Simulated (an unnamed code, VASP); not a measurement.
Sb2O5: results and run times by method

The system is a periodic cell of composition Sb2O5. A relaxation of the atoms at the r²SCAN level (28 atoms, 6×6×6 k mesh) finished in 3.4 min in the unnamed code, on 4 threads of an Arm Neoverse V2.

Starting cell: 28 atoms, space group Fd-3m, edges of 7.227 Å, angles of 60°, 9.53 Å³ per atom. Relaxations of the atoms, run with the unnamed code. Further output: populations and field gradients. Settings: a 6×6×6 k mesh; no spin polarisation.

Method  Basis        Gap (eV)  Wall time  Hardware
PBE     PAW, 420 eV  none      6.5 min    1 thread, Arm Neoverse V2
r²SCAN  PAW, 500 eV  none      3.4 min    4 threads, Arm Neoverse V2

No cost ratio is given, since the runs differ in hardware and settings.

Cell: 28 atoms, space group Fd-3m, edges of 7.227 Å, angles of 60°, 9.53 Å³ per atom. Single points with forces and stress, computed with VASP 6.6.1. Settings: a 6×6×6 k mesh; no spin polarisation.

Method  Basis                Gap (eV)  Pressure (GPa)  Largest force (eV/Å)  Hardware                                             Notes
PBE     PAW (O, Sb), 600 eV  none      42.0            0.039                 1 × NVIDIA H100 + 1 MPI rank, AMD EPYC 7R13 (Zen 3)
r²SCAN  PAW (O, Sb), 520 eV  none      36.3            0.606                 1 MPI rank, AMD EPYC 7R43 (Zen 3)                    also field gradients

The r²SCAN (unnamed code) run was launched with:
    dft run input.yaml --threads 4 --pin off --max-ram 8192MiB --backend cpu --events-out ev --progress --plain --runs-dir out

Each time is the wall time of a single run on a host shared with other jobs, which makes it rough. The unnamed code was a development build of December 2026, and later builds may differ in speed. Results belong to these settings; their convergence is not shown here.
